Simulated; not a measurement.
# What r²SCAN and PBE0 cost for CH4MgSi

CH4MgSi (SMILES C=[SiH][MgH]) has 7 atoms, and is taken here as neutral and with spin multiplicity 3, which need not be its ground state. A run at the PBE0/def2-TZVPD level (151 basis functions) finished in 14 s, on 2 threads of an Intel Xeon at 2.5 GHz (Skylake/Cascade Lake).

Neighbour distances include: Mg–Si 2.55 Å, Si–C 1.73 Å, Si–H 1.50 Å, Mg–H 1.70 Å. Single point, computed with an electronic-structure code. Settings: def2-TZVPD (151 functions); unrestricted. PBE0 took 14 s on 2 threads of an Intel Xeon at 2.5 GHz (Skylake/Cascade Lake). Result: energy −529.67816 hartree.

Another geometry was used too. Neighbour distances include: Mg–Si 2.48 Å, Si–C 1.76 Å, Si–H 1.50 Å, Mg–H 1.69 Å. Single point, run with an electronic-structure code. Settings: def2-SVP (70 functions); unrestricted; no search from other starts. r²SCAN-D4 took 3.6 s on 2 threads of an Intel Xeon at 2.5 GHz (Skylake/Cascade Lake). Result: energy −529.66898 hartree.

The PBE0/def2-TZVPD run was launched with `dft run input.yaml --threads 2 --pin off --max-ram 4350MiB --events-out events.jsonl --progress --plain --runs-dir runs`.

Times are wall-clock times, each measured once on a host shared with other jobs, which makes it rough. The times of the program are those of a development build of December 2026. Unless noted, its times include a search for a lower state from other starts. The results hold for the settings shown, and need not be converged.
